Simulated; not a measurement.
# Timings for Al32CH2O50: PBE, r²SCAN and more

The system is a slab of composition Al32CH2O50. A run at the r²SCAN level (85 atoms, 1×1×1 k mesh) finished in 8.2 s, on one NVIDIA H100 GPU and 4 threads of an AMD EPYC 7R13 (Zen 3).

Cell: 85 atoms, edges of 9.518, 9.518 and 23.672 Å, angles of 90°, 90° and 120°. Single points with forces, computed with an electronic-structure code. Settings: a 1×1×1 k mesh; no spin polarisation. Hardware for each run: one NVIDIA H100 GPU and 4 threads of an AMD EPYC 7R13 (Zen 3).
- PBE (plane waves to 420 eV with PAW): 4.3 s; gap 0.29 eV, largest force 6.422 eV/Å
- RPBE (plane waves to 420 eV with PAW): 4.3 s; gap 0.32 eV, largest force 6.215 eV/Å
- r²SCAN (plane waves to 500 eV with PAW): 8.2 s; gap 0.52 eV, largest force 7.224 eV/Å

No ratio to PBE is drawn for r²SCAN, since the runs differ in settings. The forces show that the atoms are well away from equilibrium.

Times are wall-clock times, each measured once on a shared host, where other jobs can slow it. Other jobs may have used the GPU too. The program was a development build of December 2026, and later builds may differ in speed. Gaps lie between the cell's highest filled and lowest empty level on the k mesh. The 1×1×1 mesh is coarse, and a denser one would cost more. Results belong to these settings; their convergence is not shown here.
